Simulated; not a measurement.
# Timings for C12H10I: PBE and PBE0

C12H10I has 23 atoms, and is taken here as neutral and with spin multiplicity 2. A run at the PBE0-D4/def2-SVP level (244 basis functions) took 8.0 s, on 4 threads of an Intel Xeon 6975P-C (Granite Rapids), building on an earlier run.

Neighbour distances: C–I 2.12 Å, C–C 1.38 to 1.41 Å, C–H 1.10 Å. No bond of normal length joins C6H5I and C6H5, which come within 2.95 Å. Single points, run with an electronic-structure code. Settings: def2-SVP (244 functions); unrestricted; no search from other starts; core potential; started from an earlier run. Each one ran with 4 threads of an Intel Xeon 6975P-C (Granite Rapids).

| Method | Energy (hartree) | Wall time |
| --- | --- | --- |
| PBE-D4 | −759.98837 | 4.6 s |
| PBE0-D4 | −760.05698 | 8.0 s |

No ratio is drawn from the two times, because of a start from an earlier run.

The PBE0-D4 run was launched with `dft run in.yaml --threads 4 --pin off --events-out ev --progress --plain --max-ram 6963MiB`.

Each time is the wall time of a single run on a host shared with other jobs, which makes it rough. The times of the program are those of a development build of December 2026. Results belong to these settings; their convergence is not shown here.
